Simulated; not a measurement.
# LiAlSiH4O: results and run times by method

LiAlSiH4O has 8 atoms, and is taken here as neutral and with spin multiplicity 1. A run at the CCSD(T)/def2-TZVPP level (190 basis functions) needed 37 s, on 2 threads of an Arm Neoverse V1. Every run below took under a minute.

Neighbour distances include: Si–O 1.81 Å, Al–O 1.70 Å, Li–Si 2.34 Å, Li–O 1.80 Å. Single points, computed with an electronic-structure code. Settings: def2-TZVPP (190 functions). Hardware for each run: 2 threads of an Arm Neoverse V1.
- PBE-D4: 2.2 s; energy −616.79773 hartree
- r²SCAN-D4: 5.5 s; energy −617.09529 hartree
- B3LYP-D4: 2.9 s; energy −617.26185 hartree
- PBE0-D4: 3.0 s; energy −616.85337 hartree, HOMO–LUMO gap 4.31 eV
- ωB97M-V: 12 s; energy −617.12059 hartree
- CCSD(T) (11 frozen orbitals): 37 s; energy −616.16391 hartree, correlation energy −0.54843 hartree

At the same numerical settings on the same kind of machine, r²SCAN-D4 took about 2.5 times as long as PBE-D4, ωB97M-V about 5.2 times and CCSD(T) about 17 times.

The CCSD(T) run was launched with `dft run in.yaml --threads 2 --pin off --events-out ev --progress --plain --max-ram 4352MiB`.

Each time is the wall time of a single run on a host shared with other jobs, which makes it rough. The times of the program are those of a development build of December 2026. Unless noted, its times include a search for a lower state from other starts. The results hold for the settings shown, and need not be converged.
